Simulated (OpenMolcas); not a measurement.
# AgH3O2: results and run times by method

AgH3O2 (SMILES [OH][Ag-][OH2+]) has 6 atoms, and is taken here as neutral and with spin multiplicity 1. A run at the MP2/def2-SVP level (74 basis functions) took 4.2 s in OpenMolcas, on 1 thread of an Arm Neoverse V2. Every run below took under a minute.

Neighbour distances: Ag–O 2.00 to 2.32 Å, O–H 0.96 Å. Single points, run with OpenMolcas 26.06. Each run used 1 thread of an Arm Neoverse V2.

| Method | Basis | Energy (hartree) | Correlation energy (hartree) | HOMO–LUMO gap (eV) | Dipole (D) | Wall time | Notes |
| --- | --- | --- | --- | --- | --- | --- | --- |
| HF | def2-SVP (74 functions) | −297.41509 | – | 10.56 | 8.57 | 5.1 s | core potential; also forces |
| B3LYP | STO-3G (40 functions) | −5298.57481 | – | 3.31 | 5.77 | 9.3 s | also forces |
| PBE0 | def2-SVP (74 functions) | −298.90906 | – | 4.65 | 7.28 | 21 s | core potential; also forces |
| MP2 | def2-SVP (74 functions) | −298.15922 | −0.74413 | – | – | 4.2 s | 2 frozen orbitals; core potential |

At the same numerical settings on the same kind of machine, PBE0/def2-SVP took about 4.1 times as long as HF/def2-SVP. No ratio to HF/def2-SVP is drawn for B3LYP/STO-3G or MP2/def2-SVP, since the runs differ in settings.

The MP2/def2-SVP run was launched with `pymolcas mol.input > mol.log`.

Each time is the wall time of a single run on a shared host, where other jobs can slow it. The results hold for the settings shown, and need not be converged.
